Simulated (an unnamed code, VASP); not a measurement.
The cost of calculations on SrTiS3

The system is a crystal of composition SrTiS3. A run at the HSE06 level (5 atoms, 4×4×4 k mesh) needed 37 min in VASP, with 1 MPI rank on an AMD EPYC 7R13 (Zen 3).

Starting cell: 5 atoms, space group Pm-3m, edges of 4.794 Å, angles of 90°, 22.04 Å³ per atom. Relaxation of cell and atoms, run with the unnamed code. Settings: plane waves to 500 eV with PAW; an 8×8×8 k mesh; no spin polarisation; r²SCAN+U (U = 4 eV on Ti). Result: relaxed volume 22.07 Å³/atom, gap 0.36 eV.

Another cell: 5 atoms, space group Pm-3m, edges of 4.766 Å, angles of 90°, 21.65 Å³ per atom. Single point with fields on a grid, run with VASP 6.6.1. Settings: plane waves to 400 eV with PAW (S, Sr_sv, Ti_sv); a 4×4×4 k mesh; no spin polarisation. HSE06 took 37 min with 1 MPI rank on an AMD EPYC 7R13 (Zen 3). Result: gap 0.18 eV, pressure −0.9 GPa.

The time of HSE06 includes a first step with PBE, which took 90 s.

Each step of the HSE06 run was launched with:
    mpirun -np 1 vasp_std > vasp.out

Times are wall-clock times, each measured once on a shared host, where other jobs can slow it. Gaps are read on the k mesh, which can miss the band edges. Results belong to these settings; their convergence is not shown here.
